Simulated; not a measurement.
CaTi4Pd3O12 at 3 levels of theory: results, times and hardware

The system is a crystal of composition CaTi4Pd3O12. A run at the HSE06 level (20 atoms, 2×2×2 k mesh) finished in 54 s, on 6 threads of an Intel Xeon 6975P-C (Granite Rapids). Every run below took under a minute.

Cell: 20 atoms, space group Im-3, edges of 6.492 Å, angles of 109.5°, 10.53 Å³ per atom. Single points with forces, stress, DOS, Bader charges, populations and fields on a grid, run with an electronic-structure code. Settings: no spin polarisation. Each run used 6 threads of an Intel Xeon 6975P-C (Granite Rapids).

Method  Basis                         k mesh  Gap (eV)  Pressure (GPa)  Largest force (eV/Å)  Wall time  Notes
r²SCAN  PAW (an earlier set), 500 eV  6×6×6   0.78      0.0             0.000                 35 s       also bands on a path
HSE06   PAW (an earlier set), 420 eV  2×2×2   2.13      −2.7            0.076                 54 s       also bands on a path
PBE0    PAW (an earlier set), 420 eV  2×2×2   2.90      −2.8            0.078                 33 s

No ratio to r²SCAN is drawn for HSE06 or PBE0, since the runs differ in settings.

Starting cell: 20 atoms, space group Im-3, edges of 6.493 Å, angles of 109.5°, 10.54 Å³ per atom. Relaxation of cell and atoms, computed with an electronic-structure code. Settings: plane waves to 500 eV with PAW (an earlier set); a 6×6×6 k mesh; no spin polarisation. r²SCAN took 27 s on 6 threads of an Intel Xeon 6975P-C (Granite Rapids). Result: relaxed volume 10.53 Å³/atom, gap 0.78 eV.

The HSE06 run was launched with:
    dft run input.yaml --threads 6 --pin off --max-ram 14336MiB --backend cpu --events-out ev --progress --plain --runs-dir out

Each time is the wall time of a single run on a shared host, where other jobs can slow it. The times of the program are those of a development build of December 2026. Gaps are read on the k mesh, which can miss the band edges. The results hold for the settings shown, and need not be converged.
